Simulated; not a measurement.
# AlSiH2O2: results and run times by method

AlSiH2O2 (SMILES [O][Si+]1[O][AlH2-]1) has 6 atoms, and is taken here as neutral and with spin multiplicity 2. A run at the r²SCAN-D4/def2-SVP level (74 basis functions) needed 8.1 s, on 1 thread of an AMD EPYC (Zen 3).

Neighbour distances: Al–Si 2.61 Å, Si–O 1.51 to 1.61 Å, Al–O 1.74 Å, Al–H 1.54 Å. Single points, computed with an electronic-structure code. Settings: unrestricted. Hardware for each run: 1 thread of an AMD EPYC (Zen 3).
- r²SCAN-D4 (def2-SVP, 74 functions; no search from other starts): 8.1 s; energy −683.18798 hartree
- HF (STO-3G, 30 functions): 1.7 s; energy −673.42626 hartree

No cost ratio is given, since the runs differ in settings.

The r²SCAN-D4/def2-SVP run was launched with `dft run input.yaml --threads 1 --pin off --max-ram 2610MiB --events-out events.jsonl --progress --plain --runs-dir runs`.

Times are wall-clock times, each measured once on a host shared with other jobs, which makes it rough. The times of the program are those of a development build of December 2026. Unless noted, its times include a search for a lower state from other starts. The results hold for the settings shown, and need not be converged.
